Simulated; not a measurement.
# The cost of calculations on C6H12CuNO

C6H12CuNO has 21 atoms, and is taken here as neutral and with spin multiplicity 3, which need not be its ground state. A run at the PBE0-D4/def2-TZVP level (365 basis functions) took 4.0 min, on 4 threads of an Arm Neoverse V1. Every run below took under five minutes.

Neighbour distances include: Cu–O 1.79 Å, Cu–N 1.80 Å, C–O 1.40 Å, C–N 1.17 Å. Single points, run with an electronic-structure code. Settings: def2-TZVP (365 functions); unrestricted; no search from other starts. Each one ran with 4 threads of an Arm Neoverse V1.
- PBE-D4 (started from an earlier run): 41 s; energy −2005.70562 hartree
- r²SCAN-D4 (started from an earlier run): 93 s; energy −2006.17892 hartree
- PBE0-D4: 4.0 min; energy −2005.71626 hartree

No ratio to PBE-D4 is drawn for r²SCAN-D4 or PBE0-D4, because of different settings or a start from an earlier run.

The PBE0-D4 run was launched with `dft run in.yaml --threads 4 --pin off --events-out ev --progress --plain --max-ram 6963MiB`.

Times are wall-clock times, each measured once on a host shared with other jobs, which makes it rough. The program was a development build of December 2026, and later builds may differ in speed. Results belong to these settings; their convergence is not shown here.
